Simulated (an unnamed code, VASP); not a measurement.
The cost of calculations on Hf7BiO16

The system is a supercell of composition Hf7BiO16. A run at the r²SCAN level (24 atoms, 3×3×3 k mesh) finished in 20 min in VASP, with 1 MPI rank on an AMD EPYC 9R45 (Zen 5).

Starting cell: 24 atoms, edges of 7.234 Å, angles of 60°, 11.15 Å³ per atom. Relaxation of the atoms, computed with the unnamed code. Further output: populations and field gradients. Settings: plane waves to 420 eV with PAW; a 3×3×3 k mesh; spin-polarised; PBE. Result: no gap.

Cell: 24 atoms, edges of 7.234 Å, angles of 60°, 11.15 Å³ per atom. Its atoms' positions may differ from those above. Single point with forces, stress, populations and field gradients, computed with VASP 6.6.1. Settings: plane waves to 520 eV with PAW (Bi_d, Hf_pv, O); a 3×3×3 k mesh; spin-polarised. r²SCAN took 20 min with 1 MPI rank on an AMD EPYC 9R45 (Zen 5). Result: no gap, pressure −4.7 GPa, largest force 0.088 eV/Å, net moment 0.10 μB.

The time of r²SCAN includes a first step with PBE, which took 4.6 min.

Each step of the r²SCAN run was launched with:
    mpirun -np 1 vasp_std > vasp.out

Times are wall-clock times, each measured once on a host shared with other jobs, which makes it rough. The unnamed code was a development build of December 2026. Some runs may not have reached the lowest state. Results belong to these settings; their convergence is not shown here.
